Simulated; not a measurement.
# TaSi2 at 8 levels of theory: results, times and hardware

TaSi2 has 3 atoms, and is taken here with a charge of +1 and with spin multiplicity 5, which need not be its ground state. A run at the RPA@PBE/def2-TZVP level (114 basis functions) finished in 3.0 s, on 4 threads of an Arm Neoverse V1, building on an earlier run. Every run below took under a minute.

Neighbour distances: Ta–Si 2.46 Å, Si–Si 2.46 Å. Single points, run with an electronic-structure code. Settings: def2-TZVP (114 functions); unrestricted; no search from other starts; core potential; started from an earlier run. Each run used 4 threads of an Arm Neoverse V1.

| Method | Energy (hartree) | Correlation energy (hartree) | Wall time | Notes |
| --- | --- | --- | --- | --- |
| PBE-D4 | −635.34431 | – | 2.0 s |  |
| r²SCAN-D4 | −635.56572 | – | 12 s |  |
| B3LYP-D4 | −635.64516 | – | 2.8 s |  |
| r²SCAN0-D4 | −635.50117 | – | 13 s |  |
| r²SCANh-D4 | −635.53945 | – | 13 s |  |
| PBE-QIDH | −635.03101 | – | 6.0 s | 10 frozen orbitals |
| MP2 | −634.31530 | −0.42448 | 3.2 s | 10 frozen orbitals |
| RPA@PBE | −634.59033 | −0.75415 | 3.0 s | 10 frozen orbitals |

No ratio to PBE-D4 is drawn for the higher levels, because of a start from an earlier run. ⟨S²⟩ of the unrestricted determinant reaches 6.67, against 6.00 for a pure spin state.

The RPA@PBE run was launched with `dft run in.yaml --threads 4 --pin off --events-out ev --progress --plain --max-ram 3916MiB`.

Each time is the wall time of a single run on a host shared with other jobs, which makes it rough. The program was a development build of December 2026, and later builds may differ in speed. Results belong to these settings; their convergence is not shown here.
